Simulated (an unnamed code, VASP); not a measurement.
# Timings for FeB2H2: r²SCAN

The system is a crystal of composition FeB2H2. A run at the r²SCAN level (10 atoms, 7×7×12 k mesh) needed 3.1 min in the unnamed code, on 1 thread of an Arm Neoverse V1, building on an earlier run.

Cell: 10 atoms, space group P4/mbm, edges of 5.026, 5.026 and 2.793 Å, angles of 90°, 7.06 Å³ per atom. Single point with forces, stress, bands on a path, DOS, Bader charges, populations and fields on a grid, run with the unnamed code. Settings: plane waves to 500 eV with PAW; a 7×7×12 k mesh; no spin polarisation; started from an earlier run. r²SCAN took 3.1 min on 1 thread of an Arm Neoverse V1. Result: no gap, pressure −4.2 GPa, largest force 3.639 eV/Å.

The forces show that the atoms are well away from equilibrium.

Another cell: 10 atoms, space group P4/mbm, edges of 4.933, 4.933 and 2.741 Å, angles of 90°, 6.67 Å³ per atom. Single point with forces and stress, run with VASP 6.6.1. Settings: plane waves to 600 eV with PAW (B, Fe, H); a 7×7×12 k mesh; no spin polarisation; PBE. Result: no gap, pressure 6.9 GPa, largest force 4.276 eV/Å.

The forces show that the atoms are well away from equilibrium.

The r²SCAN run was launched with `dft run input.yaml --threads 1 --pin off --max-ram 2560MiB --backend cpu --events-out ev --progress --plain --runs-dir out`.

Times are wall-clock times, each measured once on a shared host, where other jobs can slow it. The times of the unnamed code are those of a development build of December 2026. Results belong to these settings; their convergence is not shown here.
